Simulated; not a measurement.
# Timings for BeF2: PBE and r²SCAN

The system is a periodic cell of composition BeF2. A run at the r²SCAN level (12 atoms, 6×6×4 k mesh) took 58 s, on 4 threads of an AMD EPYC 9R45 (Zen 5). Every run below took under five minutes.

Cell: 12 atoms, edges of 4.857, 4.868 and 8.103 Å, angles of 91.3°, 91.1° and 119.1°, 13.94 Å³ per atom. Single points with forces, stress, bands on a path, DOS, populations and fields on a grid, run with an electronic-structure code. Settings: a 6×6×4 k mesh; no spin polarisation.
- PBE (plane waves to 420 eV with PAW): 77 s on 4 threads of an Intel Xeon Platinum 8259CL (Cascade Lake); gap 8.02 eV, pressure 0.0 GPa, largest force 0.008 eV/Å
- r²SCAN (plane waves to 500 eV with PAW): 58 s on 4 threads of an AMD EPYC 9R45 (Zen 5); gap 8.85 eV, pressure −2.6 GPa, largest force 0.147 eV/Å

No ratio is drawn from the two times, since the runs differ in hardware and settings.

The r²SCAN run was launched with `dft run input.yaml --threads 4 --pin off --max-ram 8192MiB --backend cpu --events-out ev --progress --plain --runs-dir out`.

Times are wall-clock times, each measured once on a shared host, where other jobs can slow it. The program was a development build of December 2026, and later builds may differ in speed. Gaps are read on the k mesh, which can miss the band edges. Results belong to these settings; their convergence is not shown here.
